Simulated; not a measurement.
# The cost of calculations on AlNH4O

AlNH4O has 7 atoms, and is taken here as neutral and with spin multiplicity 1. A geometry optimisation at the B3LYP-D4/def2-SVP level (66 basis functions) needed 40 s, on 1 thread of an Arm Neoverse V1. Every run below took under a minute.

Neighbour distances at the start: Al–N 1.80 Å, O–H 0.97 to 0.99 Å, N–H 1.02 Å. No bond of normal length joins AlNH2 and H2O, which come within 2.76 Å. Geometry optimisation, computed with an electronic-structure code. Settings: def2-SVP (66 functions). B3LYP-D4 took 40 s on 1 thread of an Arm Neoverse V1. Result: energy −374.67543 hartree, dipole 4.03 D.

Neighbour distances at the start: Al–N 1.83 Å, O–H 0.98 to 0.99 Å, N–H 1.03 Å. No bond of normal length joins AlNH2 and H2O, which come within 2.77 Å. Geometry optimisation, computed with an electronic-structure code. Settings: cc-pVDZ (66 functions). PBE-D4 took 41 s on 1 thread of an Arm Neoverse V2. Result: energy −374.54651 hartree, dipole 2.40 D.

The B3LYP-D4/def2-SVP run was launched with `dft run input.yaml --threads 1 --pin off --max-ram 2048MiB --backend cpu --events-out ev --progress --plain --runs-dir out`.

Each time is the wall time of a single run on a host shared with other jobs, which makes it rough. The times of the program are those of a development build of December 2026. Unless noted, its times include a search for a lower state from other starts. The results hold for the settings shown, and need not be converged.
